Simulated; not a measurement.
# C4H4O3S2 at 2 levels of theory: results, times and hardware

C4H4O3S2 (SMILES CSc1oc(=O)oc1S) has 13 atoms, and is taken here as neutral and with spin multiplicity 3, which need not be its ground state. A run at the CCSD(T)/def2-SVP level (154 basis functions) took 4.5 min, on 4 threads of an Arm Neoverse V1. Every run below took under five minutes.

Neighbour distances include: C–S 1.72 to 1.82 Å, C–O 1.19 to 1.41 Å, C–C 1.49 Å, S–H 1.35 Å. Single points, run with an electronic-structure code. Settings: unrestricted. Each run used 4 threads of an Arm Neoverse V1.

| Method | Basis | Energy (hartree) | Correlation energy (hartree) | Wall time | Notes |
| --- | --- | --- | --- | --- | --- |
| MP2 | def2-TZVPP (357 functions) | −1175.15662 | −1.62087 | 26 s | 17 frozen orbitals |
| CCSD(T) | def2-SVP (154 functions) | −1174.19375 | −1.38879 | 4.5 min | 17 frozen orbitals |

No ratio is drawn from the two times, since the runs differ in settings.

The CCSD(T)/def2-SVP run was launched with `dft run input.yaml --threads 4 --pin off --max-ram 7830MiB --events-out events.jsonl --progress --plain --runs-dir runs`.

Each time is the wall time of a single run on a host shared with other jobs, which makes it rough. The times of the program are those of a development build of December 2026. Unless noted, its times include a search for a lower state from other starts. The results hold for the settings shown, and need not be converged.
